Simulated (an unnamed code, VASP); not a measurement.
# TiCuS2 at 2 levels of theory: results, times and hardware

The system is a crystal of composition TiCuS2. A run at the r²SCAN level (8 atoms, 7×7×7 k mesh) needed 25 min in VASP, with 1 MPI rank on an AMD EPYC (Zen 5).

Starting cell: 8 atoms, space group I-42d, edges of 5.263, 5.263 and 6.358 Å, angles of 65.5°, 65.5° and 90°, 17.85 Å³ per atom. Relaxation of cell and atoms, run with the unnamed code. Further output: DOS, Bader charges, populations and fields on a grid. Settings: plane waves to 420 eV with PAW; a 5×5×5 k mesh; spin-polarised; started from an earlier run; PBE+U (U = 2.43 eV on Cu, 2.71 eV on Ti). Result: relaxed volume 20.49 Å³/atom, gap 1.16 eV, net moment 2.00 μB.

Another cell: 8 atoms, space group I-42d, edges of 5.376, 5.376 and 6.493 Å, angles of 65.5°, 65.5° and 90°, 19.02 Å³ per atom. Single point with forces and stress, computed with VASP 6.6.1. Settings: plane waves to 660 eV with PAW (Cu, S, Ti_sv); a 7×7×7 k mesh; no spin polarisation. r²SCAN took 25 min with 1 MPI rank on an AMD EPYC (Zen 5). Result: no gap, pressure 3.7 GPa, largest force 1.667 eV/Å.

The forces show that the atoms are well away from equilibrium. The time of r²SCAN includes a first step with PBE, which took 6.8 min.

Each step of the r²SCAN run was launched with `mpirun -np 1 vasp_std > vasp.out`.

Each time is the wall time of a single run on a host shared with other jobs, which makes it rough. Gaps are read on the k mesh, which can miss the band edges. The results hold for the settings shown, and need not be converged.
